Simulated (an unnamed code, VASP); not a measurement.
# How long does r²SCAN50 take for Ce?

The system is a crystal of composition Ce. A run at the r²SCAN50 level (1 atom, 6×6×6 k mesh) took 27 min in VASP, with 1 MPI rank on an Intel Xeon.

Starting cell: 1 atom, space group Fm-3m, edges of 3.649 Å, angles of 60°, 34.35 Å³ per atom. Relaxations of cell and atoms, run with the unnamed code. Settings: an 18×18×18 k mesh; no spin polarisation. Each run used 2 threads of an Intel Xeon at 2.3 GHz.

| Method | Basis | Relaxed volume (Å³/atom) | Gap (eV) |
| --- | --- | --- | --- |
| PBE | PAW, 420 eV | 26.39 | none |
| PBEsol | PAW, 420 eV | 23.95 | none |
| r²SCAN | PAW, 500 eV | 25.25 | none |

No ratio to PBE is drawn for r²SCAN, since the runs differ in settings.

Another cell: 1 atom, space group Fm-3m, edges of 3.308 Å, angles of 60°, 25.59 Å³ per atom. Single points, run with VASP 6.6.1. Settings: plane waves to 800 eV with PAW (Ce); a 6×6×6 k mesh; no spin polarisation. Hardware for each run: 1 MPI rank on an Intel Xeon.

| Method | Gap (eV) | Pressure (GPa) | Wall time |
| --- | --- | --- | --- |
| r²SCAN | none | −0.1 | 36 s |
| r²SCAN50 | none | 0.3 | 27 min |

With matching settings and hardware, r²SCAN50 took about 45 times as long as r²SCAN. The times of r²SCAN and r²SCAN50 include a first step with PBE, which took 13 s and 8.0 s.

Each step of the r²SCAN50 run was launched with `mpirun -np 1 vasp_std > vasp.out`.

Each time is the wall time of a single run on a host shared with other jobs, which makes it rough. Results belong to these settings; their convergence is not shown here.
